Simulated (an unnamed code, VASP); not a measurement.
The cost of calculations on AgSbP2

The system is a crystal of composition AgSbP2. A run at the PBE0 level (8 atoms, 2×2×2 k mesh) finished in 22 min in VASP, with 1 MPI rank on an Intel Xeon Platinum 8559C (Emerald Rapids).

Cell: 8 atoms, space group I-42d, edges of 5.864, 5.864 and 7.112 Å, angles of 65.7°, 65.7° and 90°, 24.84 Å³ per atom. Single point with forces and stress, run with VASP 6.6.1. Settings: plane waves to 400 eV with PAW (Ag, P, Sb); a 2×2×2 k mesh; no spin polarisation. PBE0 took 22 min with 1 MPI rank on an Intel Xeon Platinum 8559C (Emerald Rapids). Result: gap 1.39 eV, pressure −1.3 GPa, largest force 0.580 eV/Å.

The forces show that the atoms are well away from equilibrium. The time of PBE0 includes a first step with PBE, which took 16 s.

The cell is the same as above. Single point with forces, stress, bands on a path, DOS, Bader charges, populations and fields on a grid, computed with the unnamed code. Settings: plane waves to 420 eV with PAW; a 5×5×5 k mesh; no spin polarisation; started from an earlier run. PBE result: gap 0.14 eV, pressure 1.2 GPa, largest force 1.114 eV/Å.

The forces show that the atoms are well away from equilibrium.

Each step of the PBE0 run was launched with:
    mpirun -np 1 vasp_std > vasp.out

Each time is the wall time of a single run on a host shared with other jobs, which makes it rough. Gaps are read on the k mesh, which can miss the band edges. Results belong to these settings; their convergence is not shown here.
